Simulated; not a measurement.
# The cost of calculations on C3H6F2Si

C3H6F2Si has 12 atoms, and is taken here with a charge of +1 and with spin multiplicity 2. A run at the LC-ωPBE/def2-TZVPP level (281 basis functions) took 16 s, on 4 threads of an AMD EPYC 7B13 (Zen 3).

Neighbour distances include: Si–F 1.60 Å, Si–C 1.81 to 1.88 Å, C–F 1.39 Å, C–C 1.58 Å. Single point with forces, run with an electronic-structure code. Settings: def2-TZVPP (281 functions); unrestricted. LC-ωPBE took 16 s on 4 threads of an AMD EPYC 7B13 (Zen 3). Result: energy −606.65130 hartree.

Another geometry was used too. Neighbour distances include: Si–F 1.49 Å, Si–C 1.78 to 1.87 Å, C–F 1.47 Å, C–C 1.50 Å. The geometry need not be a minimum. Single point, run with an electronic-structure code. Settings: ANO-RCC-VTZP (268 functions); unrestricted. revPBE0 took 11 s on 4 threads of an AMD EPYC 7B13 (Zen 3). Result: energy −607.52834 hartree.

The LC-ωPBE/def2-TZVPP run was launched with `dft run in.yaml --threads 4 --pin off --events-out ev --progress --plain --max-ram 10444MiB`.

Each time is the wall time of a single run on a host shared with other jobs, which makes it rough. The times of the program are those of a development build of December 2026. Unless noted, its times include a search for a lower state from other starts. Results belong to these settings; their convergence is not shown here.
